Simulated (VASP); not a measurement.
# Sn3Te2 at 2 levels of theory: results, times and hardware

The system is a crystal of composition Sn3Te2. A run at the r²SCAN level (10 atoms, 8×8×2 k mesh) took 31 min in VASP, with 1 MPI rank on an AMD EPYC (Zen 5).

Cell: 10 atoms, space group P4/nmm, edges of 4.557, 4.557 and 15.139 Å, angles of 90°, 31.44 Å³ per atom. Single points with forces and stress, run with VASP 6.6.1. Settings: an 8×8×2 k mesh; no spin polarisation.

| Method | Basis | Gap (eV) | Pressure (GPa) | Largest force (eV/Å) | Wall time | Hardware | Notes |
| --- | --- | --- | --- | --- | --- | --- | --- |
| PBE | PAW (Sn_d, Te), 520 eV | none | 0.0 | 0.001 | 31 min | 1 MPI rank, AMD EPYC 7R13 (Zen 3) |  |
| r²SCAN | PAW (Sn_d, Te), 550 eV | none | −0.8 | 0.135 | 31 min | 1 MPI rank, AMD EPYC (Zen 5) | also fields on a grid |

No ratio is drawn from the two times, since the runs differ in hardware and settings. The time of r²SCAN includes a first step with PBE, which took 7.3 min.

Each step of the r²SCAN run was launched with `mpirun -np 1 vasp_std > vasp.out`.

Each time is the wall time of a single run on a shared host, where other jobs can slow it. Results belong to these settings; their convergence is not shown here.
